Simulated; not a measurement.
C5H8OS at 2 levels of theory: results, times and hardware

C5H8OS (SMILES CC1C=CSCO1) has 15 atoms, and is taken here as neutral and with spin multiplicity 1. A run at the r²SCAN-D4/def2-SVP level (142 basis functions) took 1.6 s, on 4 threads of an Arm Neoverse V2. Every run below took under ten seconds.

Neighbour distances: C–S 1.75 to 1.84 Å, C–O 1.37 to 1.42 Å, C–C 1.33 to 1.53 Å, C–H 1.08 to 1.11 Å. Single points, computed with an electronic-structure code. Each run used 4 threads of an Arm Neoverse V2.

Method     Basis                     Energy (hartree)  Wall time  Notes
r²SCAN-D4  def2-SVP (142 functions)  −668.22403        1.6 s      no search from other starts
HF         STO-3G (47 functions)     −658.69329        0.16 s

No ratio is drawn from the two times, since the runs differ in settings.

The r²SCAN-D4/def2-SVP run was launched with:
    dft run input.yaml --threads 4 --pin off --max-ram 7830MiB --events-out events.jsonl --progress --plain --runs-dir runs

Times are wall-clock times, each measured once on a shared host, where other jobs can slow it. The program was a development build of December 2026, and later builds may differ in speed. Unless noted, its times include a search for a lower state from other starts. Results belong to these settings; their convergence is not shown here.
